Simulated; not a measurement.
# Timings for CHGeLiO: r²SCAN, PBE0 and more

CHGeLiO has 5 atoms, and is taken here as neutral and with spin multiplicity 3, which need not be its ground state. A run at the PBE0/def2-TZVPD level (157 basis functions) took 22 s, on 1 thread of an AMD EPYC (Zen 3). Every run below took under a minute.

Neighbour distances include: Ge–C 1.92 Å, Li–Ge 2.64 Å, C–O 1.29 Å, Li–O 1.76 Å. Single points, run with an electronic-structure code. Settings: unrestricted. Each one ran with 1 thread of an AMD EPYC (Zen 3).

| Method | Basis | Energy (hartree) | Wall time | Notes |
| --- | --- | --- | --- | --- |
| r²SCAN-D4 | def2-SVP (74 functions) | −2198.00609 | 12 s | no search from other starts |
| HF | STO-3G (34 functions) | −2170.89764 | 8.1 s |  |

No ratio is drawn from the two times, since the runs differ in settings. ⟨S²⟩ of the unrestricted determinant reaches 2.27, against 2.00 for a pure spin state. A busy host probably lengthened the run of HF/STO-3G.

Another geometry was used too. Neighbour distances include: Ge–C 2.03 Å, Li–Ge 2.64 Å, C–O 1.27 Å, Li–O 1.79 Å. Single point with forces, run with an electronic-structure code. Settings: def2-TZVPD (157 functions); unrestricted. PBE0 took 22 s on 1 thread of an AMD EPYC (Zen 3). Result: energy −2198.06860 hartree, dipole 3.73 D.

The PBE0/def2-TZVPD run was launched with `dft run input.yaml --threads 1 --pin off --max-ram 2610MiB --events-out events.jsonl --progress --plain --runs-dir runs`.

Times are wall-clock times, each measured once on a shared host, where other jobs can slow it. The program was a development build of December 2026, and later builds may differ in speed. Unless noted, its times include a search for a lower state from other starts. Results belong to these settings; their convergence is not shown here.
